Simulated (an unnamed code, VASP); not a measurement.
How long does r²SCAN take for K3SnSb3?

The system is a crystal of composition K3SnSb3. A relaxation of cell and atoms at the r²SCAN+rVV10 level (7 atoms, 4×4×4 k mesh) finished in 1.9 h in VASP, with 1 MPI rank on an Intel Xeon.

Starting cell: 7 atoms, space group R3m, edges of 6.851 Å, angles of 108.9°, 36.09 Å³ per atom. Relaxation of cell and atoms, computed with VASP 6.6.1. Settings: plane waves to 550 eV with PAW (K_sv, Sb, Sn_d); a 4×4×4 k mesh; no spin polarisation. r²SCAN+rVV10 took 1.9 h with 1 MPI rank on an Intel Xeon. Result: relaxed volume 37.14 Å³/atom, no gap.

The time of r²SCAN+rVV10 includes a first relaxation with PBE, which took 25 min.

Starting cell: 7 atoms, space group P1, edges of 7.043, 6.964 and 6.907 Å, angles of 108.3°, 107.9° and 110.9°, 37.81 Å³ per atom. Relaxation of cell and atoms, run with the unnamed code. Settings: plane waves to 420 eV with PAW; a 4×4×4 k mesh; no spin polarisation; PBEsol. Result: relaxed volume 36.18 Å³/atom, gap 0.23 eV.

Each step of the r²SCAN+rVV10 run was launched with:
    mpirun -np 1 vasp_std > vasp.out

Times are wall-clock times, each measured once on a host shared with other jobs, which makes it rough. Gaps are read on the k mesh, which can miss the band edges. The results hold for the settings shown, and need not be converged.
